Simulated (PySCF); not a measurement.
# What PBE and B3LYP cost for YbH3S3

YbH3S3 has 7 atoms, and is taken here as neutral and with spin multiplicity 1. A run at the B3LYP level (102 basis functions) needed 4.9 s in PySCF, on 2 threads of an Arm Neoverse V1, building on an earlier run.

Neighbour distances: Yb–S 2.53 Å, S–H 1.36 Å. Single points with forces, run with PySCF 2.14.0. Settings: Yb lcecp-1-SVP with ECP59, S def2-SVP, H def2-SVP (102 functions); density fitting; 13 f electrons in the core, outside the multiplicity; started from an earlier run. Each run used 2 threads of an Arm Neoverse V1.

| Method | Energy (hartree) | HOMO–LUMO gap (eV) | Dipole (D) | Wall time |
| --- | --- | --- | --- | --- |
| PBE | −1235.05466 | 3.21 | 0.01 | 5.3 s |
| M06-L | −1235.59251 | 4.34 | 0.01 | 7.3 s |
| HF | −1233.11458 | 10.33 | 0.01 | 2.8 s |
| B3LYP | −1235.64056 | 4.53 | 0.01 | 4.9 s |

No ratio to PBE is drawn for M06-L or B3LYP, because of a start from an earlier run.

The B3LYP run was launched with `OMP_NUM_THREADS=2 python run.py`.

Each time is the wall time of a single run on a host shared with other jobs, which makes it rough. Results belong to these settings; their convergence is not shown here.
